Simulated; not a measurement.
# Timings for C2H9GaGeO: MP2 and CCSD(T)

C2H9GaGeO (SMILES O[CH2][GaH][CH2][GeH3]) has 14 atoms, and is taken here as neutral and with spin multiplicity 1. A run at the CCSD(T)/def2-SVP level (151 basis functions) needed 79 s, on 2 threads of an Arm Neoverse V2.

Neighbour distances include: Ge–C 1.97 Å, Ga–C 1.98 to 2.01 Å, C–O 1.42 Å, Ge–H 1.55 Å. Single points, computed with an electronic-structure code. Each run used 2 threads of an Arm Neoverse V2.
- MP2 (def2-TZVPP, 315 functions; 21 frozen orbitals): 15 s; energy −4155.57171 hartree, correlation energy −1.09133 hartree
- CCSD(T) (def2-SVP, 151 functions; 21 frozen orbitals): 79 s; energy −4154.77834 hartree, correlation energy −0.99292 hartree

No cost ratio is given, since the runs differ in settings.

The CCSD(T)/def2-SVP run was launched with `dft run input.yaml --threads 2 --pin off --max-ram 5220MiB --events-out events.jsonl --progress --plain --runs-dir runs`.

Times are wall-clock times, each measured once on a shared host, where other jobs can slow it. The times of the program are those of a development build of December 2026. Unless noted, its times include a search for a lower state from other starts. Results belong to these settings; their convergence is not shown here.
